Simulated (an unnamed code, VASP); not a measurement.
How long does G₀W₀@PBE take for B2BiSb?

The system is a crystal of composition B2BiSb. A run at the G₀W₀@PBE level (4 atoms, 4×4×2 k mesh) took 14 min in VASP, with 1 MPI rank on an Intel Xeon.

Cell: 4 atoms, space group P-4m2, edges of 3.793, 3.793 and 5.365 Å, angles of 90°, 19.30 Å³ per atom. Single points, computed with VASP 6.6.1. Settings: no spin polarisation.

Method       Basis                                 k mesh  Gap (eV)  Pressure (GPa)  Largest force (eV/Å)  Wall time  Hardware                                                 Notes
PBE          PAW (B, Bi_d, Sb), 520 eV             6×6×6   0.64      1.5             0.037                 38 s       1 MPI rank, AMD EPYC 7R13 (Zen 3)                        also forces and stress
r²SCAN       PAW (B, Bi_d, Sb), 520 eV             6×6×6   0.76      0.2             0.051                 2.2 min    1 MPI rank, AMD EPYC 7R13 (Zen 3)                        also forces and stress
HSE06        PAW (B, Bi_d, Sb), 520 eV             4×4×4   1.15      −1.9            0.018                 34 min     1 MPI rank, Intel Xeon Platinum 8488C (Sapphire Rapids)  also forces and stress
PBE0         PAW (B, Bi_d, Sb), 520 eV             4×4×4   1.84      −2.1            0.018                 34 min     1 MPI rank, Intel Xeon 6975P-C (Granite Rapids)          also forces and stress
G₀W₀@PBE     PAW (B_GW, Bi_d_GW, Sb_d_GW), 500 eV  4×4×2   0.98      –               –                     14 min     1 MPI rank, Intel Xeon                                   309 bands; screening to 140 eV; PRECFOCK = Fast
G₀W₀@PBEsol  PAW (B_GW, Bi_d_GW, Sb_d_GW), 500 eV  2×2×2   0.75      –               –                     4.3 min    1 MPI rank, AMD EPYC (Zen 3)                             63 bands; screening to 100 eV; PRECFOCK = Fast
G₀W₀@r²SCAN  PAW (B_GW, Bi_d_GW, Sb_d_GW), 500 eV  4×4×2   1.08      –               –                     19 min     1 MPI rank, Intel Xeon                                   309 bands; screening to 140 eV; PRECFOCK = Fast

With matching settings and hardware, r²SCAN took about 3.5 times as long as PBE. No ratio to PBE is drawn for the other higher levels, since the runs differ in hardware and settings. From PBE to r²SCAN the gap goes from 0.64 to 0.76 eV. The 0.98 eV of G₀W₀@PBE is a quasiparticle gap; its starting point has 0.65 eV. The times of r²SCAN, HSE06 and PBE0 include a first step with PBE, which took 30 s, 15 s and 9.8 s. Of the 19 min for G₀W₀@r²SCAN, the GW step itself took 13 min. A busy host probably lengthened the run of PBE0.

The cell is the same as above. Single points, computed with the unnamed code. Settings: no spin polarisation.

Method    Basis        k mesh  Gap (eV)  Pressure (GPa)  Largest force (eV/Å)  Notes
PBE       PAW, 420 eV  6×6×6   0.64      1.3             0.008                 also forces, stress and bands on a path
r²SCAN    PAW, 500 eV  6×6×4   0.75      0.0             0.001                 also forces and stress
HSE06     PAW, 420 eV  4×4×4   1.15      −1.6            0.045                 also forces, stress and bands on a path
G₀W₀@PBE  PAW, 420 eV  4×4×2   0.96      –               –                     533 empty bands; screening to 210 eV; contour deformation

No ratio to PBE is drawn for r²SCAN, HSE06 or G₀W₀@PBE, since the runs differ in hardware or settings. The 0.96 eV of G₀W₀@PBE is a quasiparticle gap; its starting point has 0.66 eV.

Starting cell: 4 atoms, space group P-4m2, edges of 3.813, 3.813 and 5.390 Å, angles of 90°, 19.59 Å³ per atom. Relaxation of cell and atoms, run with VASP 6.6.1. Settings: plane waves to 550 eV with PAW (B, Bi_d, Sb); a 6×6×4 k mesh; no spin polarisation. r²SCAN took 8.8 min with 1 MPI rank on an Intel Xeon. Result: relaxed volume 19.34 Å³/atom, gap 0.76 eV.

The time of r²SCAN includes a first relaxation with PBE, which took 1.9 min.

Each step of the G₀W₀@PBE (VASP) run was launched with:
    mpirun -np 1 vasp_std > vasp.out

Each time is the wall time of a single run on a host shared with other jobs, which makes it rough. Gaps are read on the k mesh, which can miss the band edges. The 2×2×2 mesh is coarse, and a denser one would cost more. Results belong to these settings; their convergence is not shown here.
